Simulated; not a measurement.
How long does CCSD(T) take for C9H10O2Ru?

C9H10O2Ru has 22 atoms, and is taken here as neutral and with spin multiplicity 1. A run at the CCSD(T)/def2-SVP level (235 basis functions) took 20 s, on one NVIDIA H100 GPU and 2 threads of an AMD EPYC 7R13 (Zen 3), building on an earlier run. Every run below took under a minute.

Neighbour distances: Ru–C 1.85 to 2.31 Å, C–O 1.17 Å, C–C 1.43 to 1.52 Å, C–H 1.10 to 1.11 Å. Single points, computed with an electronic-structure code. Settings: no search from other starts; core potential; started from an earlier run. Hardware for each run: one NVIDIA H100 GPU and 2 threads of an AMD EPYC 7R13 (Zen 3).

Method     Basis                      Energy (hartree)  Correlation energy (hartree)  HOMO–LUMO gap (eV)  Dipole (D)  Wall time  Notes
PBE-D4     def2-SVP (235 functions)   −593.50161        –                             3.80                –           5.5 s
r²SCAN-D4  def2-TZVP (441 functions)  −594.40459        –                             4.10                3.56        25 s       density fitting; also forces
HF         def2-TZVP (441 functions)  −590.65999        –                             11.17               –           10 s       density fitting
B3LYP-D4   def2-TZVP (441 functions)  −594.67765        –                             5.33                –           12 s       density fitting
HSE06-D4   def2-TZVP (441 functions)  −594.01036        –                             5.01                3.45        19 s       density fitting; also forces
PBE0-D4    def2-SVP (235 functions)   −593.46384        –                             5.83                –           9.5 s
MP2        def2-TZVP (441 functions)  −593.19544        −2.53522                      –                   –           11 s       11 frozen orbitals
RPA@PBE    def2-TZVP (441 functions)  −594.24080        −3.73435                      –                   –           8.5 s      11 frozen orbitals
CCSD(T)    def2-SVP (235 functions)   −592.25435        −2.18557                      –                   –           20 s       11 frozen orbitals

No ratio to PBE-D4/def2-SVP is drawn for the higher levels, because of different settings or a start from an earlier run.

Another geometry was used too. Neighbour distances: Ru–C 1.60 to 2.65 Å, C–O 1.17 to 1.61 Å, C–C 1.20 to 1.56 Å, C–H 1.03 to 1.28 Å. No bond of normal length joins C7H5O2Ru and C2H5, which come within 2.42 Å. The geometry need not be a minimum. Single point, computed with an electronic-structure code. Settings: def2-SVP (235 functions); core potential. B2GP-PLYP (11 frozen orbitals) took 18 s on one NVIDIA H100 GPU and 2 threads of an AMD EPYC 7R13 (Zen 3). Result: energy −592.54380 hartree.

The CCSD(T)/def2-SVP run was launched with:
    dft run in.yaml --threads 2 --pin off --events-out ev --progress --plain --max-ram 32768MiB --backend cuda --devices 0, --max-vram 18GiB

Times are wall-clock times, each measured once on a shared host, where other jobs can slow it. Other jobs may have used the GPU too. The times of the program are those of a development build of December 2026. Unless noted, its times include a search for a lower state from other starts. The results hold for the settings shown, and need not be converged.
